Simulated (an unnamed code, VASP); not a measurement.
How long does r²SCAN take for B2As2?

The system is a slab of composition B2As2. A run at the r²SCAN-D3(BJ) level (4 atoms, 9×9×1 k mesh) took 3.2 min in VASP, with 1 MPI rank on an Intel Xeon Platinum 8481C (Sapphire Rapids).

Cell: 4 atoms, edges of 3.375, 3.375 and 17.500 Å, angles of 90°, 90° and 120°. Single points with forces, stress and fields on a grid, computed with VASP 6.6.1. Settings: a 9×9×1 k mesh; no spin polarisation. Each run used 1 MPI rank on an Intel Xeon Platinum 8481C (Sapphire Rapids).

Method         Basis                Gap (eV)  Largest force (eV/Å)  Wall time
PBE-D3(BJ)     PAW (As, B), 420 eV  0.60      0.074                 41 s
r²SCAN-D3(BJ)  PAW (As, B), 460 eV  0.82      0.124                 3.2 min

No cost ratio is given, since the runs differ in settings. The time of r²SCAN-D3(BJ) includes a first step with PBE, which took 57 s.

Another structure of this composition, at the start: 4 atoms, edges of 3.147, 3.147 and 22.000 Å, angles of 90°, 90° and 120°. Relaxation of the atoms and part of the cell, run with the unnamed code. Settings: plane waves to 500 eV with PAW; a 15×15×1 k mesh; no spin polarisation. r²SCAN result: no gap.

Each step of the r²SCAN-D3(BJ) run was launched with:
    mpirun -np 1 vasp_std > vasp.out

Each time is the wall time of a single run on a shared host, where other jobs can slow it. The unnamed code was a development build of December 2026. Gaps lie between the cell's highest filled and lowest empty level on the k mesh. The results hold for the settings shown, and need not be converged.
